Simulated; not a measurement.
# What r²SCAN and HSE06 cost for K32Cl33

The system is a supercell of composition K32Cl33 with a charge of +1 per cell. A run at the HSE06 level (65 atoms, 1×1×1 shifted k mesh) finished in 23 s, on one NVIDIA GB200 GPU and 8 threads of an Arm Neoverse V2.

Cell: 65 atoms, edges of 12.487 Å, angles of 90°, 29.96 Å³ per atom. Single points with forces, populations and analysis of states, computed with an electronic-structure code. Settings: a 1×1×1 shifted k mesh; no spin polarisation; symmetry off. Each run used one NVIDIA GB200 GPU and 8 threads of an Arm Neoverse V2.

| Method | Basis | Gap (eV) | Largest force (eV/Å) | Wall time |
| --- | --- | --- | --- | --- |
| r²SCAN | PAW, 500 eV | 2.42 | 0.143 | 5.1 s |
| HSE06 | PAW, 420 eV | 3.42 | 0.156 | 23 s |

No cost ratio is given, since the runs differ in settings.

The HSE06 run was launched with `dft run in.yaml --threads 8 --pin off --max-ram 118750MiB --runs-dir r --events-out ev --progress --plain --backend cuda --devices 0, --max-vram 170GiB`.

Each time is the wall time of a single run on a shared host, where other jobs can slow it. Other jobs may have used the GPU too. The program was a development build of December 2026, and later builds may differ in speed. Gaps lie between the cell's highest filled and lowest empty level on the k mesh. Results belong to these settings; their convergence is not shown here.
